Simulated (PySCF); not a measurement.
# C2H6EuO2 at 2 levels of theory: results, times and hardware

C2H6EuO2 has 11 atoms, and is taken here with a charge of +1 and with spin multiplicity 1. A run at the TPSS level (119 basis functions) took 15 s in PySCF, on 2 threads of an Intel Xeon Platinum 8375C (Ice Lake), building on an earlier run.

Neighbour distances: Eu–O 1.99 Å, Eu–C 3.37 Å, C–O 1.40 Å, C–H 1.10 Å. Single points with forces, run with PySCF 2.14.0. Settings: Eu lcecp-1-SVP with ECP52, O def2-SVP, C def2-SVP, H def2-SVP (119 functions); density fitting; 6 f electrons in the core, outside the multiplicity; started from an earlier run. Hardware for each run: 2 threads of an Intel Xeon Platinum 8375C (Ice Lake).

| Method | Energy (hartree) | HOMO–LUMO gap (eV) | Wall time |
| --- | --- | --- | --- |
| revPBE | −265.25649 | 3.31 | 11 s |
| TPSS | −265.33476 | 3.60 | 15 s |

No cost ratio is given, because of a start from an earlier run.

The TPSS run was launched with `OMP_NUM_THREADS=2 python run.py`.

Times are wall-clock times, each measured once on a shared host, where other jobs can slow it. Results belong to these settings; their convergence is not shown here.
